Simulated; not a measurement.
# ReO2: results and run times by method

ReO2 has 3 atoms, and is taken here with a charge of −1 and with spin multiplicity 1. A run at the CCSD(T)/def2-TZVPPD level (139 basis functions) needed 31 s, on 4 threads of an Arm Neoverse V2, building on an earlier run. Every run below took under a minute.

Neighbour distances: Re–O 1.73 Å. Single points, computed with an electronic-structure code. Settings: core potential; started from an earlier run. Hardware for each run: 4 threads of an Arm Neoverse V2.

| Method | Basis | Energy (hartree) | Correlation energy (hartree) | HOMO–LUMO gap (eV) | Wall time | Notes |
| --- | --- | --- | --- | --- | --- | --- |
| PBE-D4 | def2-TZVPD (123 functions) | −228.77923 | – | 0.07 | 0.65 s | no search from other starts |
| B97M-V | def2-TZVPD (123 functions) | −228.81022 | – | 0.94 | 3.1 s | no search from other starts |
| r²SCAN-D4 | def2-TZVPD (123 functions) | −228.83645 | – | 0.54 | 1.4 s | no search from other starts |
| HF | def2-TZVPD (123 functions) | −227.30473 | – | 7.99 | 0.55 s | no search from other starts |
| PBE0-D4 | def2-TZVPD (123 functions) | −228.68620 | – | 2.49 | 2.0 s |  |
| r²SCAN0-D4 | def2-TZVPD (123 functions) | −228.72415 | – | 2.78 | 2.9 s | no search from other starts |
| B2PLYP | def2-TZVPD (123 functions) | −228.63427 | – | – | 1.8 s | 2 frozen orbitals; no search from other starts |
| MP2 | def2-TZVPD (123 functions) | −228.25126 | −0.94652 | – | 0.60 s | 2 frozen orbitals; no search from other starts |
| RPA@PBE | def2-TZVPD (123 functions) | −228.55865 | −1.32473 | – | 2.2 s | 2 frozen orbitals; no search from other starts |
| CCSD(T) | def2-TZVPPD (139 functions) | −228.34684 | −1.03567 | – | 31 s | 2 frozen orbitals; no search from other starts |

No ratio to PBE-D4/def2-TZVPD is drawn for the higher levels, because of different settings or a start from an earlier run. The highest filled level lies above zero in at least one run, where the extra charge is then held only by the finite basis.

The CCSD(T)/def2-TZVPPD run was launched with `dft run in.yaml --threads 4 --pin off --events-out ev --progress --plain --max-ram 3916MiB`.

Times are wall-clock times, each measured once on a host shared with other jobs, which makes it rough. The program was a development build of December 2026, and later builds may differ in speed. Unless noted, its times include a search for a lower state from other starts. The results hold for the settings shown, and need not be converged.
